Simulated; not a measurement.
# How long does r²SCAN take for LiIn30P32?

The system is a supercell of composition LiIn30P32. A run at the r²SCAN level (63 atoms, 1×1×1 shifted k mesh) needed 7.6 s, on one NVIDIA GB200 GPU and 8 threads of an Arm Neoverse V2. Every run below took under ten seconds.

Cell: 63 atoms, edges of 11.756 Å, angles of 90°, 25.79 Å³ per atom. Single point with forces, populations and analysis of states, computed with an electronic-structure code. Settings: plane waves to 500 eV with PAW; a 1×1×1 shifted k mesh; spin-polarised; symmetry off. r²SCAN took 7.6 s on one NVIDIA GB200 GPU and 8 threads of an Arm Neoverse V2. Result: gap 0.61 eV, largest force 0.092 eV/Å, net moment 1.00 μB.

Starting cell: 63 atoms, edges of 11.756 Å, angles of 90°, 25.79 Å³ per atom. Its atoms' positions may differ from those above. Relaxation of the atoms, run with an electronic-structure code. Further output: populations. Settings: plane waves to 420 eV with PAW; a 1×1×1 shifted k mesh; spin-polarised; symmetry off. PBEsol took 7.2 s on one NVIDIA GB200 GPU and 8 threads of an Arm Neoverse V2. Result: gap 0.09 eV, net moment 1.00 μB.

The r²SCAN run was launched with `dft run in.yaml --threads 8 --pin off --max-ram 118750MiB --runs-dir r --events-out ev --progress --plain --backend cuda --devices 0, --max-vram 170GiB`.

Each time is the wall time of a single run on a host shared with other jobs, which makes it rough. Other jobs may have used the GPU too. The times of the program are those of a development build of December 2026. With spin, its times can include a search for a lower state. Gaps lie between the cell's highest filled and lowest empty level on the k mesh. The results hold for the settings shown, and need not be converged.
